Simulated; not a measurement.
# Timings for C13H14O4PRe: PBE, RPA@PBE and more

C13H14O4PRe has 33 atoms, and is taken here as neutral and with spin multiplicity 1. A run at the RPA@PBE/def2-SVP level (358 basis functions) took 7.5 s, on one NVIDIA H100 GPU and 2 threads of an AMD EPYC 7R13 (Zen 3), building on an earlier run. Every run below took under a minute.

Neighbour distances include: Re–P 2.50 Å, Re–C 1.96 to 2.30 Å, C–P 1.83 to 1.84 Å, C–O 1.15 to 1.16 Å. Single points, run with an electronic-structure code. Settings: no search from other starts; core potential; started from an earlier run. Each run used one NVIDIA H100 GPU and 2 threads of an AMD EPYC 7R13 (Zen 3).
- PBE-D4 (def2-SVP, 358 functions): 9.0 s; energy −1222.81661 hartree, HOMO–LUMO gap 3.45 eV
- r²SCAN-D4 (def2-TZVP, 688 functions; density fitting): 7.0 s; energy −1224.47407 hartree, HOMO–LUMO gap 3.72 eV
- PBE0-D4 (def2-SVP, 358 functions): 11 s; energy −1222.80058 hartree, HOMO–LUMO gap 5.33 eV
- MP2 (def2-SVP, 358 functions; 22 frozen orbitals): 7.5 s; energy −1220.56419 hartree, correlation energy −3.04204 hartree
- RPA@PBE (def2-SVP, 358 functions; 22 frozen orbitals): 7.5 s; energy −1221.85359 hartree, correlation energy −4.51975 hartree

No ratio to PBE-D4/def2-SVP is drawn for the higher levels, because of different settings or a start from an earlier run.

The RPA@PBE/def2-SVP run was launched with `dft run in.yaml --threads 2 --pin off --events-out ev --progress --plain --max-ram 32768MiB --backend cuda --devices 0, --max-vram 18GiB`.

Times are wall-clock times, each measured once on a shared host, where other jobs can slow it. Other jobs may have used the GPU too. The times of the program are those of a development build of December 2026. The results hold for the settings shown, and need not be converged.
